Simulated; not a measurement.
# What PBE and r²SCAN cost for ZrN

The system is a periodic cell of composition ZrN. A run at the r²SCAN level (32 atoms, 2×2×2 k mesh) took 2.5 s, on 8 threads of an Intel Xeon 6975P-C (Granite Rapids).

Cell: 32 atoms, space group Fm-3m, edges of 7.959 Å, angles of 109.5°, 12.13 Å³ per atom. Single points with forces and stress, computed with an electronic-structure code. Settings: no spin polarisation. Hardware for each run: 8 threads of an Intel Xeon 6975P-C (Granite Rapids).

| Method | Basis | k mesh | Gap (eV) | Pressure (GPa) | Wall time |
| --- | --- | --- | --- | --- | --- |
| LDA | PAW (an earlier set), 420 eV | 2×2×2 | none | −11.3 | 1.2 s |
| PBE | PAW (an earlier set), 420 eV | 4×4×4 | none | 0.1 | 2.4 s |
| r²SCAN | PAW (an earlier set), 500 eV | 2×2×2 | none | −1.0 | 2.5 s |

No ratio to PBE is drawn for r²SCAN, since the runs differ in settings.

The r²SCAN run was launched with `dft run input.yaml --threads 8 --pin off --max-ram 18841MiB --backend cpu --events-out ev --progress --plain --runs-dir out`.

Times are wall-clock times, each measured once on a shared host, where other jobs can slow it. The times of the program are those of a development build of December 2026. The 2×2×2 mesh is coarse, and a denser one would cost more. The results hold for the settings shown, and need not be converged.
